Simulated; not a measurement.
# How long does HSE06 take for Ga2BN3?

The system is a crystal of composition Ga2BN3. A run at the HSE06 level (6 atoms, 8×8×8 k mesh) needed 4.5 min, on 4 threads of an AMD EPYC 7R43 (Zen 3). Every run below took under ten minutes.

Cell: 6 atoms, space group I-4m2, edges of 6.841 Å, angles of 155.2°, 155.2° and 35.3°, 9.35 Å³ per atom. Single points with forces, stress and bands on a path, computed with an electronic-structure code. Settings: no spin polarisation. Each run used 4 threads of an AMD EPYC 7R43 (Zen 3).

| Method | Basis | k mesh | Gap (eV) | Pressure (GPa) | Largest force (eV/Å) | Wall time | Notes |
| --- | --- | --- | --- | --- | --- | --- | --- |
| PBE | PAW, 420 eV | 12×12×12 | 2.75 | 6.0 | 0.317 | 6.5 s |  |
| r²SCAN | PAW, 500 eV | 12×12×12 | 3.18 | 0.0 | 0.002 | 13 s |  |
| HSE06 | PAW, 420 eV | 8×8×8 | 4.10 | −1.1 | 0.069 | 4.5 min | also fields on a grid |
| PBE0 | PAW, 420 eV | 8×8×8 | 4.81 | −1.2 | 0.054 | 4.9 min | also fields on a grid |

No ratio to PBE is drawn for r²SCAN, HSE06 or PBE0, since the runs differ in settings.

Starting cell: 6 atoms, space group I-4m2, edges of 6.905 Å, angles of 155.3°, 155.3° and 35.2°, 9.59 Å³ per atom. Relaxation of cell and atoms, computed with an electronic-structure code. Settings: plane waves to 500 eV with PAW; a 10×10×10 k mesh; no spin polarisation. r²SCAN took 29 s on 4 threads of an AMD EPYC 7R43 (Zen 3). Result: relaxed volume 9.35 Å³/atom, gap 3.18 eV.

The HSE06 run was launched with `dft run input.yaml --threads 4 --pin off --max-ram 6451MiB --backend cpu --events-out ev --progress --plain --runs-dir out`.

Times are wall-clock times, each measured once on a host shared with other jobs, which makes it rough. The times of the program are those of a development build of December 2026. Gaps are read on the k mesh, which can miss the band edges. Results belong to these settings; their convergence is not shown here.
